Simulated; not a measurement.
# How long does CCSD(T) take for CH4N2?

CH4N2 has 7 atoms, and is taken here as neutral and with spin multiplicity 1. A run at the CCSD(T)/def2-TZVPP level (149 basis functions) took 5.5 s, on 4 threads of a virtual AMD Turin. Every run below took under ten seconds.

Neighbour distances: C–N 1.27 to 1.36 Å, N–H 1.00 to 1.01 Å, C–H 1.10 Å. The geometry need not be a minimum. Single points, computed with an electronic-structure code. Each run used 4 threads of a virtual AMD Turin.

| Method | Basis | Energy (hartree) | Correlation energy (hartree) | HOMO–LUMO gap (eV) | Wall time | Notes |
| --- | --- | --- | --- | --- | --- | --- |
| BLYP-D4 | def2-TZVPP (149 functions) | −150.03065 | – | – | 0.55 s |  |
| PBE-D4 | def2-TZVPP (149 functions) | −149.89304 | – | – | 0.50 s |  |
| B97M-V | def2-TZVPP (149 functions) | −150.05105 | – | – | 1.7 s |  |
| r²SCAN-D4 | def2-TZVPP (149 functions) | −149.98579 | – | – | 0.90 s |  |
| B3LYP-D4 | def2-TZVPP (149 functions) | −150.08140 | – | – | 0.70 s |  |
| PBE0-D4 | def2-TZVPP (149 functions) | −149.89798 | – | 7.89 | 0.65 s |  |
| ωB97M-V | def2-TZVPP (149 functions) | −150.00922 | – | – | 1.6 s |  |
| B2PLYP | def2-TZVPP (149 functions) | −149.94956 | – | – | 0.96 s | 3 frozen orbitals |
| MP2 | def2-QZVPP (291 functions) | −149.77493 | −0.61915 | – | 3.1 s | 3 frozen orbitals |
| RPA@PBE | def2-TZVPP (149 functions) | −150.03945 | −0.92290 | – | 1.2 s | 3 frozen orbitals |
| CCSD(T) | def2-TZVPP (149 functions) | −149.77043 | −0.62206 | – | 5.5 s | 3 frozen orbitals |

With matching settings and hardware, ωB97M-V/def2-TZVPP took about as long as B97M-V/def2-TZVPP, RPA@PBE/def2-TZVPP about 0.71 times as long and CCSD(T)/def2-TZVPP about 3.2 times as long. A ratio under one can come from fewer iterations or a quieter host. No ratio to B97M-V/def2-TZVPP is drawn for the other higher levels, because of different settings or a very short run.

The CCSD(T)/def2-TZVPP run was launched with `dft run in.yaml --threads 4 --pin off --events-out ev --progress --plain --max-ram 9574MiB`.

Times are wall-clock times, each measured once on a host shared with other jobs, which makes it rough. The times of the program are those of a development build of December 2026. Unless noted, its times include a search for a lower state from other starts. Results belong to these settings; their convergence is not shown here.
